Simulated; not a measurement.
# What r²SCAN and CCSD(T) cost for C4H3BrCl2

C4H3BrCl2 (SMILES ClCC#CC(Cl)Br) has 10 atoms, and is taken here as neutral and with spin multiplicity 1. A run at the CCSD(T)/def2-SVP level (139 basis functions) finished in 28 s, on 4 threads of an Arm Neoverse V1.

Neighbour distances: C–Br 1.98 Å, C–Cl 1.80 to 1.81 Å, C–C 1.22 to 1.44 Å, C–H 1.10 Å. Single points, computed with an electronic-structure code. Each run used 4 threads of an Arm Neoverse V1.

| Method | Basis | Energy (hartree) | Correlation energy (hartree) | Wall time | Notes |
| --- | --- | --- | --- | --- | --- |
| MP2 | def2-TZVPP (298 functions) | −3645.91960 | −1.28800 | 9.3 s | 23 frozen orbitals |
| CCSD(T) | def2-SVP (139 functions) | −3644.92838 | −1.10438 | 28 s | 23 frozen orbitals |

No ratio is drawn from the two times, since the runs differ in settings.

Another geometry was used too. Neighbour distances: C–Br 1.98 Å, C–Cl 1.79 to 1.80 Å, C–C 1.20 to 1.44 Å, C–H 1.09 Å. Single point, computed with an electronic-structure code. Settings: def2-SVP (139 functions); no search from other starts. r²SCAN-D4 took 2.2 s on 4 threads of an Arm Neoverse V1. Result: energy −3647.83177 hartree.

The CCSD(T)/def2-SVP run was launched with `dft run input.yaml --threads 4 --pin off --max-ram 7830MiB --events-out events.jsonl --progress --plain --runs-dir runs`.

Times are wall-clock times, each measured once on a shared host, where other jobs can slow it. The program was a development build of December 2026, and later builds may differ in speed. Unless noted, its times include a search for a lower state from other starts. The results hold for the settings shown, and need not be converged.
